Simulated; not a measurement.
# Ta4Si2: results and run times by method

Ta4Si2 has 6 atoms, and is taken here as neutral and with spin multiplicity 1. A run at the CCSD(T)/def2-SVP level (164 basis functions) needed 2.6 min, on 4 threads of an Intel Xeon Platinum 8488C (Sapphire Rapids), building on an earlier run. Every run below took under five minutes.

Neighbour distances: Ta–Ta 2.47 to 3.40 Å, Ta–Si 2.53 to 2.97 Å. Single points, computed with an electronic-structure code. Settings: no search from other starts; core potential; started from an earlier run. Hardware for each run: 4 threads of an Intel Xeon Platinum 8488C (Sapphire Rapids).
- PBE-D4 (def2-TZVP, 234 functions; also forces): 4.1 s; energy −806.84105 hartree, HOMO–LUMO gap 0.32 eV
- r²SCAN-D4 (def2-TZVP, 234 functions): 7.5 s; energy −807.00053 hartree, HOMO–LUMO gap 0.35 eV
- PBE0-D4 (def2-TZVP, 234 functions): 6.0 s; energy −806.64543 hartree, HOMO–LUMO gap 1.50 eV
- r²SCANh-D4 (def2-TZVP, 234 functions): 9.0 s; energy −806.89518 hartree, HOMO–LUMO gap 0.82 eV
- ωB97M-V (def2-TZVP, 234 functions): 62 s; energy −806.45056 hartree, HOMO–LUMO gap 4.60 eV
- CCSD(T) (def2-SVP, 164 functions; 10 frozen orbitals): 2.6 min; energy −804.34313 hartree, correlation energy −1.57462 hartree

No ratio to PBE-D4/def2-TZVP is drawn for the higher levels, since the runs differ in settings. The T1 diagnostic reaches 0.047, so coupled cluster is less dependable here than usual.

The CCSD(T)/def2-SVP run was launched with `dft run in.yaml --threads 4 --pin off --events-out ev --progress --plain --max-ram 4787MiB`.

Each time is the wall time of a single run on a shared host, where other jobs can slow it. The program was a development build of December 2026, and later builds may differ in speed. The results hold for the settings shown, and need not be converged.
